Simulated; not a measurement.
# The cost of calculations on Si2OI

Si2OI (SMILES [O-][Si]#[Si]I) has 4 atoms, and is taken here with a charge of −1 and with spin multiplicity 3, which need not be its ground state. A run at the CCSD(T)/def2-SVPD level (106 basis functions) took 2.4 min, on 1 thread of an AMD EPYC (Zen 3). Every run below took under five minutes.

Neighbour distances: Si–I 2.63 Å, Si–Si 2.45 Å, Si–O 1.59 Å. Single points, computed with an electronic-structure code. Settings: unrestricted; core potential. Hardware for each run: 1 thread of an AMD EPYC (Zen 3).
- MP2 (def2-TZVPPD, 195 functions; 15 frozen orbitals): 82 s; energy −950.42580 hartree, correlation energy −0.93871 hartree
- CCSD(T) (def2-SVPD, 106 functions; 15 frozen orbitals): 2.4 min; energy −949.72874 hartree, correlation energy −0.54229 hartree

No cost ratio is given, since the runs differ in settings.

The CCSD(T)/def2-SVPD run was launched with `dft run input.yaml --threads 1 --pin off --max-ram 2610MiB --events-out events.jsonl --progress --plain --runs-dir runs`.

Times are wall-clock times, each measured once on a host shared with other jobs, which makes it rough. The times of the program are those of a development build of December 2026. Unless noted, its times include a search for a lower state from other starts. The results hold for the settings shown, and need not be converged.
